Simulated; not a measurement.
# How long does PBE0 take for Au2Cl2?

Au2Cl2 has 4 atoms, and is taken here with a charge of −1 and with spin multiplicity 2. A run at the PBE0-D4/def2-TZVPD level (178 basis functions) finished in 5.5 s, on 4 threads of an Arm Neoverse V2, building on an earlier run.

Neighbour distances: Au–Au 2.79 Å, Au–Cl 2.52 Å. Single points, run with an electronic-structure code. Settings: def2-TZVPD (178 functions); unrestricted; no search from other starts; core potential; started from an earlier run. Each run used 4 threads of an Arm Neoverse V2.
- PBE-D4: 2.9 s; energy −1191.75396 hartree
- r²SCAN-D4: 9.0 s; energy −1192.09336 hartree
- PBE0-D4: 5.5 s; energy −1191.72281 hartree

No ratio to PBE-D4 is drawn for r²SCAN-D4 or PBE0-D4, because of a start from an earlier run. The highest filled level lies above zero in at least one run, where the extra charge is then held only by the finite basis.

The PBE0-D4 run was launched with `dft run in.yaml --threads 4 --pin off --events-out ev --progress --plain --max-ram 3916MiB`.

Each time is the wall time of a single run on a host shared with other jobs, which makes it rough. The program was a development build of December 2026, and later builds may differ in speed. Results belong to these settings; their convergence is not shown here.
